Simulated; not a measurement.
# The cost of calculations on CuInAl4S8

The system is a crystal of composition CuInAl4S8. A run at the r²SCAN level (14 atoms, 5×5×5 k mesh) took 87 s, on 1 thread of an Arm Neoverse V2. Every run below took under five minutes.

Cell: 14 atoms, space group R3m, edges of 7.236 Å, angles of 59.4°, 18.88 Å³ per atom. Single points with forces, stress, populations and field gradients, computed with an electronic-structure code. Settings: a 5×5×5 k mesh; no spin polarisation. Each one ran with 1 thread of an Arm Neoverse V2.

| Method | Basis | Gap (eV) | Pressure (GPa) | Largest force (eV/Å) | Wall time |
| --- | --- | --- | --- | --- | --- |
| PBE | PAW, 420 eV | 1.00 | 0.0 | 0.042 | 38 s |
| r²SCAN | PAW, 500 eV | 1.28 | −1.9 | 0.087 | 87 s |

No cost ratio is given, since the runs differ in settings.

The r²SCAN run was launched with `dft run input.yaml --threads 1 --pin off --max-ram 2560MiB --backend cpu --events-out ev --progress --plain --runs-dir out`.

Each time is the wall time of a single run on a host shared with other jobs, which makes it rough. The times of the program are those of a development build of December 2026. Gaps are read on the k mesh, which can miss the band edges. The results hold for the settings shown, and need not be converged.
